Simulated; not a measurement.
# How long does CCSD(T) take for CH2NSb?

CH2NSb (SMILES N#[C][SbH2]) has 5 atoms, and is taken here as neutral and with spin multiplicity 1. A run at the CCSD(T)/def2-TZVPP level (140 basis functions) took 8.1 s, on 2 threads of an Intel Xeon 6975P-C (Granite Rapids). Every run below took under ten seconds.

Neighbour distances: C–Sb 2.13 Å, C–N 1.15 Å, Sb–H 1.71 Å. Single points, run with an electronic-structure code. Settings: core potential. Each run used 2 threads of an Intel Xeon 6975P-C (Granite Rapids).
- PBE0 (def2-TZVPD, 148 functions; also forces): 1.2 s; energy −334.20225 hartree, HOMO–LUMO gap 7.02 eV, dipole 4.42 D
- CCSD(T) (def2-TZVPP, 140 functions; 6 frozen orbitals): 8.1 s; energy −333.47065 hartree, correlation energy −0.71987 hartree

No cost ratio is given, since the runs differ in settings.

Another geometry was used too. Neighbour distances: C–Sb 2.10 Å, C–N 1.14 Å, Sb–H 1.69 Å. Single point, computed with an electronic-structure code. Settings: def2-SVP (64 functions); no search from other starts; core potential. r²SCAN-D4 took 0.46 s on 2 threads of an Intel Xeon 6975P-C (Granite Rapids). Result: energy −334.22596 hartree, HOMO–LUMO gap 5.86 eV.

The CCSD(T)/def2-TZVPP run was launched with `dft run input.yaml --threads 2 --pin off --max-ram 4350MiB --events-out events.jsonl --progress --plain --runs-dir runs`.

Times are wall-clock times, each measured once on a shared host, where other jobs can slow it. The times of the program are those of a development build of December 2026. Unless noted, its times include a search for a lower state from other starts. The results hold for the settings shown, and need not be converged.
